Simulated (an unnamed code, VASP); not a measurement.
# Timings for BBi: PBE, HSE06 and more

The system is a crystal of composition BBi. A run at the HSE06 level (4 atoms, 6×6×4 k mesh) finished in 2.5 h in VASP, with 1 MPI rank on an Intel Xeon (Emerald Rapids).

Cell: 4 atoms, space group P6_3/mmc, edges of 3.774, 3.774 and 6.063 Å, angles of 90°, 90° and 120°, 18.70 Å³ per atom. Single points with forces and stress, computed with VASP 6.6.1. Settings: a 6×6×4 k mesh; no spin polarisation.

| Method | Basis | Gap (eV) | Pressure (GPa) | Wall time | Hardware | Notes |
| --- | --- | --- | --- | --- | --- | --- |
| PBE | PAW (B, Bi_d), 500 eV | none | 0.6 | 50 s | 1 MPI rank, Intel Xeon Platinum 8481C (Sapphire Rapids) | also fields on a grid |
| r²SCAN | PAW (B, Bi_d), 550 eV | none | −0.1 | 1.7 min | 1 MPI rank, Intel Xeon (Emerald Rapids) |  |
| HSE06 | PAW (B, Bi_d), 420 eV | none | −1.8 | 2.5 h | 1 MPI rank, Intel Xeon (Emerald Rapids) | also fields on a grid |

No ratio to PBE is drawn for r²SCAN or HSE06, since the runs differ in hardware and settings. The times of r²SCAN and HSE06 include a first step with PBE, which took 22 s and 23 s.

Starting cell: 4 atoms, space group P6_3/mmc, edges of 3.741, 3.741 and 5.999 Å, angles of 90°, 90° and 120°, 18.18 Å³ per atom. Relaxation of cell and atoms, computed with the unnamed code. Further output: fields on a grid. Settings: plane waves to 500 eV with PAW; a 12×12×4 k mesh; no spin polarisation; r²SCAN+rVV10. Result: relaxed volume 18.46 Å³/atom, no gap.

Each step of the HSE06 run was launched with `mpirun -np 1 vasp_std > vasp.out`.

Each time is the wall time of a single run on a host shared with other jobs, which makes it rough. The results hold for the settings shown, and need not be converged.
